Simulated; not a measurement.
# How long does CCSD(T) take for SiH2SO?

SiH2SO (SMILES O1[SiH2]S1) has 5 atoms, and is taken here as neutral and with spin multiplicity 1. A run at the CCSD(T)/def2-TZVPP level (143 basis functions) needed 6.0 s, on 2 threads of an Arm Neoverse V2. Every run below took under ten seconds.

Neighbour distances: Si–S 2.06 Å, S–O 1.78 Å, Si–O 1.66 Å, Si–H 1.48 Å. Single points, computed with an electronic-structure code. Settings: def2-TZVPP (143 functions). Each run used 2 threads of an Arm Neoverse V2.

| Method | Energy (hartree) | Correlation energy (hartree) | HOMO–LUMO gap (eV) | Wall time | Notes |
| --- | --- | --- | --- | --- | --- |
| PBE-D4 | −763.76207 | – | – | 1.0 s |  |
| r²SCAN-D4 | −764.06502 | – | – | 2.7 s |  |
| B3LYP-D4 | −764.19740 | – | – | 1.6 s |  |
| PBE0-D4 | −763.81408 | – | 5.12 | 1.5 s |  |
| ωB97M-V | −764.09107 | – | – | 5.0 s |  |
| CCSD(T) | −763.10550 | −0.57696 | – | 6.0 s | 11 frozen orbitals |

On like hardware and at like settings, r²SCAN-D4 took about 2.7 times as long as PBE-D4, ωB97M-V about 5.0 times and CCSD(T) about 6.0 times.

The CCSD(T) run was launched with `dft run in.yaml --threads 2 --pin off --events-out ev --progress --plain --max-ram 4352MiB`.

Times are wall-clock times, each measured once on a host shared with other jobs, which makes it rough. The times of the program are those of a development build of December 2026. Unless noted, its times include a search for a lower state from other starts. The results hold for the settings shown, and need not be converged.
